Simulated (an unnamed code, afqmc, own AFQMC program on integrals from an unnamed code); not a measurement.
How long does CCSD(T) take for MgGeH3?

MgGeH3 has 5 atoms, and is taken here as neutral and with spin multiplicity 2. A run at the CCSD(T)/def2-TZVPP level (122 basis functions) needed 15 s in the unnamed code, on 1 thread of an Arm Neoverse V1.

Neighbour distances: Mg–Ge 2.66 Å, Ge–H 1.55 Å. Single points, run with the unnamed code. Settings: unrestricted.

Method    Basis                       Energy (hartree)  Correlation energy (hartree)  Wall time  Hardware                         Notes
PBE       cc-pVDZ (60 functions)      −2278.36760       –                             1.7 s      1 thread, AMD EPYC 7B13 (Zen 3)
B97M-V    cc-pVDZ (60 functions)      −2278.37968       –                             8.0 s      1 thread, AMD EPYC 7B13 (Zen 3)
r²SCAN    cc-pVDZ (60 functions)      −2278.77584       –                             4.5 s      1 thread, AMD EPYC 7B13 (Zen 3)
HF        cc-pVDZ (60 functions)      −2276.66828       –                             0.97 s     1 thread, AMD EPYC 7B13 (Zen 3)
B3LYP     cc-pVDZ (60 functions)      −2278.88707       –                             3.1 s      1 thread, AMD EPYC 7B13 (Zen 3)
PBE0      cc-pVDZ (60 functions)      −2278.44731       –                             3.1 s      1 thread, AMD EPYC 7B13 (Zen 3)
ωB97M-V   cc-pVDZ (60 functions)      −2278.67047       –                             12 s       1 thread, AMD EPYC 7B13 (Zen 3)
B2PLYP    cc-pVDZ (60 functions)      −2278.27315       –                             2.4 s      1 thread, AMD EPYC 7B13 (Zen 3)  19 frozen orbitals
MP2       def2-QZVPP (242 functions)  −2276.90688       −0.15508                      17 s       1 thread, Arm Neoverse V1        19 frozen orbitals
RPA@PBE   cc-pVDZ (60 functions)      −2276.91002       −0.26914                      2.1 s      1 thread, AMD EPYC 7B13 (Zen 3)  19 frozen orbitals
CCSD(T)   cc-pVDZ (60 functions)      −2276.82164       −0.15335                      3.5 s      1 thread, AMD EPYC 7B13 (Zen 3)  19 frozen orbitals
CCSD(T)   def2-TZVPP (122 functions)  −2276.88123       −0.18008                      15 s       1 thread, Arm Neoverse V1        19 frozen orbitals
CCSDT(Q)  cc-pVDZ (60 functions)      −2276.82261       −0.15433                      20 s       1 thread, AMD EPYC 7B13 (Zen 3)  19 frozen orbitals

No ratio to PBE/cc-pVDZ is drawn for the higher levels, because of different hardware or settings or searches for a lower state. CCSDT(Q)/cc-pVDZ lies 0.97 millihartree below CCSD(T)/cc-pVDZ.

The geometry is the same as above. Single point, run with afqmc (an in-house AFQMC program). Settings: cc-pVDZ (60 functions); unrestricted; 9 correlated electrons; integrals made beforehand. AFQMC/HF (phaseless, with the HF trial state; statistical error 1.46 millihartree) result: energy −2276.82077 hartree.

Neighbour distances at the start: Mg–Ge 2.67 Å, Ge–H 1.56 Å. Geometry optimisations, run with the unnamed code. Settings: def2-TZVP (98 functions); unrestricted. Each run used 1 thread of an Intel Xeon 6975P-C (Granite Rapids).

Method   Energy (hartree)  Correlation energy (hartree)  Dipole (D)  Wall time
PBE0-D4  −2278.48297       –                             2.13        14 s
MP2      −2277.13864       −0.43841                      –           18 s

No cost ratio is given, since the runs differ in settings.

The CCSD(T)/def2-TZVPP run was launched with:
    dft run in.yaml --threads 1 --pin off --events-out ev --progress --plain --max-ram 1843MiB

Each time is the wall time of a single run on a host shared with other jobs, which makes it rough. The unnamed code was a development build of December 2026, and later builds may differ in speed. Unless noted, its times include a search for a lower state from other starts. The results hold for the settings shown, and need not be converged.
